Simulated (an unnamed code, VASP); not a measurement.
# How long does r²SCAN take for GaSeCl?

The system is a crystal of composition GaSeCl. A relaxation of cell and atoms at the r²SCAN+rVV10 level (6 atoms, 6×6×4 k mesh) finished in 2.1 h in VASP, with 1 MPI rank on an AMD EPYC (Zen 5).

Starting cell: 6 atoms, space group P4/nmm, edges of 3.823, 3.823 and 8.571 Å, angles of 90°, 20.88 Å³ per atom. Relaxation of cell and atoms, run with VASP 6.6.1. Settings: plane waves to 550 eV with PAW (Cl, Ga_d, Se); a 6×6×4 k mesh; no spin polarisation. r²SCAN+rVV10 took 2.1 h with 1 MPI rank on an AMD EPYC (Zen 5). Result: relaxed volume 22.24 Å³/atom, no gap.

The time of r²SCAN+rVV10 includes a first relaxation with PBE, which took 26 min.

Starting cell: 6 atoms, space group P4/nmm, edges of 4.492, 4.492 and 7.929 Å, angles of 90°, 26.66 Å³ per atom. Relaxation of cell and atoms, computed with the unnamed code. Further output: fields on a grid. Settings: plane waves to 420 eV with PAW; a 6×6×4 k mesh; no spin polarisation; PBEsol. Result: relaxed volume 20.07 Å³/atom, no gap.

Each step of the r²SCAN+rVV10 run was launched with `mpirun -np 1 vasp_std > vasp.out`.

Each time is the wall time of a single run on a host shared with other jobs, which makes it rough. Results belong to these settings; their convergence is not shown here.
